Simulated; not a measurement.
# Timings for Al2H2O2F4: r²SCAN, CCSD(T) and more

Al2H2O2F4 has 10 atoms, and is taken here as neutral and with spin multiplicity 1. A run at the CCSD(T)/def2-SVP level (130 basis functions) needed 34 s, on 2 threads of an Intel Xeon Platinum 8259CL (Cascade Lake).

Neighbour distances: Al–Al 2.79 Å, Al–F 1.65 to 1.83 Å, Al–O 1.69 to 1.84 Å, O–H 0.96 Å. Single points, run with an electronic-structure code. Each one ran with 2 threads of an Intel Xeon Platinum 8259CL (Cascade Lake).

| Method | Basis | Energy (hartree) | Correlation energy (hartree) | Wall time | Notes |
| --- | --- | --- | --- | --- | --- |
| MP2 | def2-TZVPP (298 functions) | −1034.92126 | −1.63652 | 12 s | 16 frozen orbitals |
| CCSD(T) | def2-SVP (130 functions) | −1033.68580 | −1.27744 | 34 s | 16 frozen orbitals |

No cost ratio is given, since the runs differ in settings.

Another geometry was used too. Neighbour distances: Al–Al 2.68 Å, Al–F 1.63 to 1.82 Å, Al–O 1.62 to 1.83 Å, O–H 0.94 to 0.96 Å. Single point, run with an electronic-structure code. Settings: def2-SVP (130 functions); no search from other starts. r²SCAN-D4 took 2.6 s on 2 threads of an Intel Xeon Platinum 8259CL (Cascade Lake). Result: energy −1035.51054 hartree, HOMO–LUMO gap 7.44 eV.

The CCSD(T)/def2-SVP run was launched with `dft run input.yaml --threads 2 --pin off --max-ram 6090MiB --events-out events.jsonl --progress --plain --runs-dir runs`.

Times are wall-clock times, each measured once on a shared host, where other jobs can slow it. The times of the program are those of a development build of December 2026. Unless noted, its times include a search for a lower state from other starts. Results belong to these settings; their convergence is not shown here.
